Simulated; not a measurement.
# In2S3 at 6 levels of theory: results, times and hardware

In2S3 has 5 atoms, and is taken here as neutral and with spin multiplicity 3, which need not be its ground state. A run at the B3LYP-D4/def2-TZVP level (211 basis functions) needed 12 s, on 4 threads of an Intel Xeon Platinum 8259CL (Cascade Lake), building on an earlier run. Every run below took under a minute.

Neighbour distances: In–S 2.58 to 2.85 Å, S–S 2.10 Å. Single points, computed with an electronic-structure code. Settings: unrestricted; no search from other starts. Each one ran with 4 threads of an Intel Xeon Platinum 8259CL (Cascade Lake).

| Method | Basis | Energy (hartree) | Wall time | Notes |
| --- | --- | --- | --- | --- |
| PBE-D4 | def2-TZVP (211 functions) | −1574.51625 | 4.3 s | core potential; started from an earlier run |
| r²SCAN-D4 | def2-TZVP (211 functions) | −1575.06176 | 10 s | core potential; started from an earlier run |
| HF | STO-3G (81 functions) | −12545.30959 | 4.3 s |  |
| B3LYP-D4 | def2-TZVP (211 functions) | −1575.19045 | 12 s | core potential; started from an earlier run |
| LC-ωPBE | def2-TZVP (211 functions) | −1574.64300 | 20 s | core potential; started from an earlier run |
| PBE0-D4 | def2-TZVP (211 functions) | −1574.58465 | 12 s | core potential; started from an earlier run |

No ratio to PBE-D4/def2-TZVP is drawn for the higher levels, because of a start from an earlier run.

The B3LYP-D4/def2-TZVP run was launched with `dft run in.yaml --threads 4 --pin off --events-out ev --progress --plain --max-ram 4787MiB`.

Each time is the wall time of a single run on a shared host, where other jobs can slow it. The times of the program are those of a development build of December 2026. Results belong to these settings; their convergence is not shown here.
